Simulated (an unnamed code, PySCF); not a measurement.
The cost of calculations on GeHOCl3

GeHOCl3 (SMILES [OH][Ge]([Cl])([Cl])[Cl]) has 6 atoms, and is taken here as neutral and with spin multiplicity 1. A run at the CCSD(T)/def2-TZVPP level (219 basis functions) took 2.3 min in the unnamed code, on 4 threads of an Arm Neoverse V1.

Neighbour distances: Ge–Cl 2.11 to 2.12 Å, Ge–O 1.75 Å, O–H 0.96 Å. Single points, computed with the unnamed code. Each run used 4 threads of an Arm Neoverse V1.

Method     Basis                       Energy (hartree)  Correlation energy (hartree)  HOMO–LUMO gap (eV)  Dipole (D)  Wall time  Notes
LDA        def2-TZVPP (219 functions)  −3525.52664       –                             5.16                –           1.2 s
BLYP-D4    def2-TZVPP (219 functions)  −3533.72009       –                             5.20                –           2.6 s
B97M-V     def2-TZVPP (219 functions)  −3532.90505       –                             6.18                –           8.0 s
r²SCAN-D4  def2-TZVPP (219 functions)  −3533.54210       –                             5.98                1.43        5.5 s      also forces
HSE06-D4   def2-TZVPP (219 functions)  −3532.86037       –                             7.05                –           4.2 s
PBE0-D4    def2-TZVPP (219 functions)  −3532.88590       –                             7.83                –           3.9 s
ωB97X-V    def2-TZVPP (219 functions)  −3533.25160       –                             12.52               –           8.5 s
B2PLYP     def2-TZVPP (219 functions)  −3532.87030       –                             –                   –           5.5 s      25 frozen orbitals
MP2        def2-QZVPP (386 functions)  −3531.02911       −1.38779                      –                   –           17 s       25 frozen orbitals
RPA@PBE    def2-TZVPP (219 functions)  −3531.11543       −1.63608                      –                   –           4.3 s      25 frozen orbitals
CCSD(T)    def2-TZVPP (219 functions)  −3530.68888       −1.13108                      –                   –           2.3 min    25 frozen orbitals

On like hardware and at like settings, B2PLYP/def2-TZVPP took about 4.6 times as long as LDA/def2-TZVPP, RPA@PBE/def2-TZVPP about 3.6 times and CCSD(T)/def2-TZVPP about 120 times. No ratio to LDA/def2-TZVPP is drawn for r²SCAN-D4/def2-TZVPP or MP2/def2-QZVPP, since the runs differ in settings.

Neighbour distances: Ge–Cl 2.11 to 2.12 Å, Ge–O 1.75 Å, O–H 0.96 Å. Single points, computed with PySCF 2.14.0. Settings: def2-TZVPP (219 functions); density fitting. Each run used 1 thread of an Intel Xeon at 2.3 GHz.

Method     Energy (hartree)  HOMO–LUMO gap (eV)  Dipole (D)  Notes
PBE-D4     −3532.72370       5.31                1.39
r²SCAN-D4  −3533.54230       5.97                1.43
ωB97M-V    −3533.47472       12.18               1.41
PBE-QIDH   −3532.24743       –                   –           30 frozen orbitals

The CCSD(T)/def2-TZVPP run was launched with:
    dft run in.yaml --threads 4 --pin off --events-out ev --progress --plain --max-ram 10444MiB

Each time is the wall time of a single run on a host shared with other jobs, which makes it rough. The times of the unnamed code are those of a development build of December 2026. Unless noted, its times include a search for a lower state from other starts. Results belong to these settings; their convergence is not shown here.
